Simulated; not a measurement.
# C4H12BFO: results and run times by method

C4H12BFO (SMILES CCC[O+](C)[BH2-]F) has 19 atoms, and is taken here as neutral and with spin multiplicity 1. A run at the CCSD(T)/def2-SVP level (158 basis functions) needed 47 s, on 4 threads of an Arm Neoverse V2. Every run below took under a minute.

Neighbour distances include: C–O 1.44 to 1.45 Å, B–F 1.38 Å, B–O 1.68 Å, C–C 1.52 Å. Single points, run with an electronic-structure code. Each run used 4 threads of an Arm Neoverse V2.

| Method | Basis | Energy (hartree) | Correlation energy (hartree) | Wall time | Notes |
| --- | --- | --- | --- | --- | --- |
| MP2 | def2-TZVPP (385 functions) | −358.93835 | −1.32000 | 9.9 s | 7 frozen orbitals |
| CCSD(T) | def2-SVP (158 functions) | −358.36618 | −1.16097 | 47 s | 7 frozen orbitals |

No cost ratio is given, since the runs differ in settings.

Another geometry was used too. Neighbour distances include: C–O 1.42 to 1.43 Å, B–F 1.38 Å, B–O 1.68 Å, C–C 1.52 to 1.53 Å. Single point, run with an electronic-structure code. Settings: def2-SVP (158 functions); no search from other starts. r²SCAN-D4 took 1.9 s on 4 threads of an Arm Neoverse V2. Result: energy −359.12304 hartree.

The CCSD(T)/def2-SVP run was launched with `dft run input.yaml --threads 4 --pin off --max-ram 7830MiB --events-out events.jsonl --progress --plain --runs-dir runs`.

Each time is the wall time of a single run on a host shared with other jobs, which makes it rough. The program was a development build of December 2026, and later builds may differ in speed. Unless noted, its times include a search for a lower state from other starts. Results belong to these settings; their convergence is not shown here.
